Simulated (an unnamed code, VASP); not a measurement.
# The cost of calculations on RuBiO3

The system is a crystal of composition RuBiO3. A run at the r²SCAN level (5 atoms, 6×6×6 k mesh) took 5.4 min in VASP, with 1 MPI rank on an AMD EPYC 7R13 (Zen 3).

Starting cell: 5 atoms, space group Pm-3m, edges of 4.170 Å, angles of 90°, 14.51 Å³ per atom. Relaxation of cell and atoms, run with the unnamed code. Settings: plane waves to 420 eV with PAW; a 4×4×4 k mesh; spin-polarised; PBE. Result: relaxed volume 12.60 Å³/atom, no gap, net moment 0.96 μB.

Another cell: 5 atoms, space group Pm-3m, edges of 4.033 Å, angles of 90°, 13.12 Å³ per atom. Single point with populations, run with VASP 6.6.1. Settings: plane waves to 660 eV with PAW (Bi_d, O, Ru_pv); a 6×6×6 k mesh; spin-polarised. r²SCAN took 5.4 min with 1 MPI rank on an AMD EPYC 7R13 (Zen 3). Result: no gap, pressure −9.9 GPa, net moment 1.23 μB.

The time of r²SCAN includes a first step with PBE, which took 81 s.

Each step of the r²SCAN run was launched with `mpirun -np 1 vasp_std > vasp.out`.

Times are wall-clock times, each measured once on a host shared with other jobs, which makes it rough. Results belong to these settings; their convergence is not shown here.
